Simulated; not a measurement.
# InH3SeOF at 4 levels of theory: results, times and hardware

InH3SeOF (SMILES [OH][In]([F])[SeH2+]) has 7 atoms, and is taken here with a charge of +1 and with spin multiplicity 1. A run at the CCSD(T)/def2-SVP level (101 basis functions) needed 13 s, on 2 threads of an Arm Neoverse V1.

Neighbour distances include: In–Se 2.75 Å, In–F 1.93 Å, In–O 1.96 Å, Se–H 1.48 Å. Single points, run with an electronic-structure code. Settings: core potential. Hardware for each run: 2 threads of an Arm Neoverse V1.

| Method | Basis | Energy (hartree) | Correlation energy (hartree) | HOMO–LUMO gap (eV) | Wall time | Notes |
| --- | --- | --- | --- | --- | --- | --- |
| PBE0 | def2-TZVPD (220 functions) | −2767.95441 | – | 6.18 | 11 s | also forces |
| MP2 | def2-TZVPP (202 functions) | −2766.02046 | −1.04728 | – | 5.4 s | 15 frozen orbitals |
| CCSD(T) | def2-SVP (101 functions) | −2765.17750 | −0.74156 | – | 13 s | 15 frozen orbitals |

No ratio to PBE0/def2-TZVPD is drawn for MP2/def2-TZVPP or CCSD(T)/def2-SVP, since the runs differ in settings.

Another geometry was used too. Neighbour distances include: In–Se 2.69 Å, In–F 1.96 Å, In–O 1.93 Å, Se–H 1.46 Å. Single point, run with an electronic-structure code. Settings: def2-SVP (101 functions); no search from other starts; core potential. r²SCAN-D4 took 2.1 s on 2 threads of an Arm Neoverse V1. Result: energy −2767.86304 hartree.

The CCSD(T)/def2-SVP run was launched with `dft run input.yaml --threads 2 --pin off --max-ram 4350MiB --events-out events.jsonl --progress --plain --runs-dir runs`.

Each time is the wall time of a single run on a shared host, where other jobs can slow it. The program was a development build of December 2026, and later builds may differ in speed. Unless noted, its times include a search for a lower state from other starts. The results hold for the settings shown, and need not be converged.
